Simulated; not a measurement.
# How long does CCSD(T) take for C2H2BF?

C2H2BF (SMILES BC#CF) has 6 atoms, and is taken here as neutral and with spin multiplicity 1. A run at the CCSD(T)/def2-TZVPP level (152 basis functions) finished in 17 s, on 2 threads of an Arm Neoverse V1.

Neighbour distances: C–F 1.26 Å, C–C 1.21 Å, B–C 1.50 Å, B–H 1.19 Å. Single points, run with an electronic-structure code. Each run used 2 threads of an Arm Neoverse V1.

| Method | Basis | Energy (hartree) | Correlation energy (hartree) | HOMO–LUMO gap (eV) | Dipole (D) | Wall time | Notes |
| --- | --- | --- | --- | --- | --- | --- | --- |
| LDA | def2-TZVPP (152 functions) | −200.43585 | – | 3.38 | – | 0.65 s |  |
| revPBE-D4 | def2-TZVPP (152 functions) | −202.02631 | – | 3.58 | – | 1.1 s |  |
| B97M-V | def2-TZVPP (152 functions) | −202.05268 | – | 4.10 | – | 5.0 s |  |
| r²SCAN-D4 | def2-TZVPP (152 functions) | −201.96776 | – | 4.07 | 0.84 | 2.8 s | also forces |
| HSE06-D4 | def2-TZVPP (152 functions) | −201.83695 | – | 4.96 | – | 1.7 s |  |
| PBE0-D4 | def2-TZVPP (152 functions) | −201.84716 | – | 5.75 | – | 1.4 s |  |
| ωB97X-V | def2-TZVPP (152 functions) | −202.00852 | – | 10.29 | – | 4.5 s |  |
| PBE-QIDH | def2-TZVPP (152 functions) | −201.81172 | – | – | – | 2.5 s | 4 frozen orbitals |
| MP2 | def2-QZVPP (288 functions) | −201.69457 | −0.68669 | – | – | 7.5 s | 4 frozen orbitals |
| RPA@PBE | def2-TZVPP (152 functions) | −201.97394 | −1.01849 | – | – | 2.4 s | 4 frozen orbitals |
| CCSD(T) | def2-TZVPP (152 functions) | −201.68254 | −0.68335 | – | – | 17 s | 4 frozen orbitals |

On like hardware and at like settings, PBE-QIDH/def2-TZVPP took about 2.2 times as long as revPBE-D4/def2-TZVPP, RPA@PBE/def2-TZVPP about 2.2 times and CCSD(T)/def2-TZVPP about 15 times. No ratio to revPBE-D4/def2-TZVPP is drawn for r²SCAN-D4/def2-TZVPP or MP2/def2-QZVPP, since the runs differ in settings.

The CCSD(T)/def2-TZVPP run was launched with `dft run in.yaml --threads 2 --pin off --events-out ev --progress --plain --max-ram 4352MiB`.

Times are wall-clock times, each measured once on a shared host, where other jobs can slow it. The program was a development build of December 2026, and later builds may differ in speed. Unless noted, its times include a search for a lower state from other starts. Results belong to these settings; their convergence is not shown here.
